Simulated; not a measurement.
# COSi: results and run times by method

COSi has 3 atoms, and is taken here with a charge of +1 and with spin multiplicity 2. A run at the CCSDT(Q)/cc-pVTZ level (94 basis functions) finished in 90 s, on one NVIDIA H100 GPU and 2 threads of an AMD EPYC 7R13 (Zen 3). Every run below took under five minutes.

Neighbour distances: Si–O 1.86 Å, C–O 1.17 Å. Single points, run with an electronic-structure code. Settings: unrestricted.

| Method | Basis | Energy (hartree) | Correlation energy (hartree) | Wall time | Hardware | Notes |
| --- | --- | --- | --- | --- | --- | --- |
| PBE | cc-pVTZ (94 functions) | −402.17531 | – | 4.5 s | 1 × NVIDIA H100 + 2 threads, AMD EPYC 7R13 (Zen 3) |  |
| r²SCAN | cc-pVTZ (94 functions) | −402.35419 | – | 6.0 s | 1 × NVIDIA H100 + 2 threads, AMD EPYC 7R13 (Zen 3) |  |
| HF | cc-pVTZ (94 functions) | −401.35801 | – | 2.3 s | 1 thread, AMD EPYC 7R13 (Zen 3) |  |
| B3LYP | cc-pVTZ (94 functions) | −402.46934 | – | 3.9 s | 1 × NVIDIA H100 + 2 threads, AMD EPYC 7R13 (Zen 3) |  |
| PBE0 | cc-pVTZ (94 functions) | −402.19447 | – | 3.9 s | 1 × NVIDIA H100 + 2 threads, AMD EPYC 7R13 (Zen 3) |  |
| ωB97M-V | cc-pVTZ (94 functions) | −402.41262 | – | 8.5 s | 1 × NVIDIA H100 + 2 threads, AMD EPYC 7R13 (Zen 3) |  |
| B2PLYP | cc-pVTZ (94 functions) | −402.25793 | – | 10 s | 1 × NVIDIA H100 + 2 threads, AMD EPYC 7R13 (Zen 3) | 7 frozen orbitals |
| RPA@PBE | cc-pVTZ (94 functions) | −401.99659 | −0.67950 | 6.5 s | 1 × NVIDIA H100 + 2 threads, AMD EPYC 7R13 (Zen 3) | 7 frozen orbitals |
| CCSD(T) | cc-pVTZ (94 functions) | −401.79942 | −0.44140 | 23 s | 1 × NVIDIA H100 + 2 threads, AMD EPYC 7R13 (Zen 3) | 7 frozen orbitals |
| CCSD(T) | def2-QZVPP (184 functions) | −401.83798 | −0.46652 | 22 s | 1 × NVIDIA H100 + 2 threads, AMD EPYC 7R13 (Zen 3) | 7 frozen orbitals |
| CCSDT(Q) | cc-pVTZ (94 functions) | −401.80139 | −0.44337 | 90 s | 1 × NVIDIA H100 + 2 threads, AMD EPYC 7R13 (Zen 3) | 7 frozen orbitals |

No ratio to PBE/cc-pVTZ is drawn for the higher levels, because of different settings or searches for a lower state. CCSDT(Q)/cc-pVTZ lies 1.97 millihartree below CCSD(T)/cc-pVTZ.

The CCSDT(Q)/cc-pVTZ run was launched with `dft run in.yaml --threads 2 --pin off --events-out ev --progress --plain --max-ram 23808MiB --backend cuda --devices 0, --max-vram 18GiB`.

Times are wall-clock times, each measured once on a host shared with other jobs, which makes it rough. Other jobs may have used the GPU too. The program was a development build of December 2026, and later builds may differ in speed. Unless noted, its times include a search for a lower state from other starts. Results belong to these settings; their convergence is not shown here.
